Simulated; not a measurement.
Timings for C6H5Cl3OTi: PBE, PBE0 and more

C6H5Cl3OTi has 16 atoms, and is taken here with a charge of +1 and with spin multiplicity 2. A run at the PBE0-D4/def2-TZVP level (403 basis functions) finished in 1.7 min, on 4 threads of an Arm Neoverse V2. Every run below took under five minutes.

Neighbour distances include: Ti–Cl 2.20 to 2.21 Å, Ti–C 2.34 to 2.38 Å, C–O 1.21 Å, C–C 1.41 to 1.48 Å. Single points, run with an electronic-structure code. Settings: def2-TZVP (403 functions); unrestricted; no search from other starts. Each one ran with 4 threads of an Arm Neoverse V2.

Method   Energy (hartree)  Wall time  Notes
PBE-D4   −2535.86668       55 s       started from an earlier run
B97M-V   −2536.41183       4.1 min    started from an earlier run
PBE0-D4  −2535.97020       1.7 min

No ratio to PBE-D4 is drawn for B97M-V or PBE0-D4, because of different settings or a start from an earlier run.

The PBE0-D4 run was launched with:
    dft run in.yaml --threads 4 --pin off --events-out ev --progress --plain --max-ram 6963MiB

Each time is the wall time of a single run on a shared host, where other jobs can slow it. The times of the program are those of a development build of December 2026. The results hold for the settings shown, and need not be converged.
